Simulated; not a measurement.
How long does r²SCAN take for Cu7I7?

The system is a slab of composition Cu7I7. A run at the r²SCAN level (14 atoms, 4×6×1 k mesh) needed 72 s, on 8 threads of an Arm Neoverse V1. Every run below took under five minutes.

Cell: 14 atoms, edges of 5.939, 4.200 and 28.906 Å, angles of 90°. Single points with forces, computed with an electronic-structure code. Settings: no spin polarisation. Each one ran with 8 threads of an Arm Neoverse V1.

Method  Basis                         k mesh  Gap (eV)  Largest force (eV/Å)  Wall time
PBEsol  PAW (an earlier set), 420 eV  2×4×1   1.49      0.013                 14 s
r²SCAN  PAW (an earlier set), 500 eV  4×6×1   2.03      0.274                 72 s

No ratio is drawn from the two times, since the runs differ in settings.

The r²SCAN run was launched with:
    dft run input.yaml --threads 8 --pin off --max-ram 18432MiB --backend cpu --events-out ev --progress --plain --runs-dir out

Times are wall-clock times, each measured once on a host shared with other jobs, which makes it rough. The program was a development build of December 2026, and later builds may differ in speed. Gaps lie between the cell's highest filled and lowest empty level on the k mesh. The results hold for the settings shown, and need not be converged.
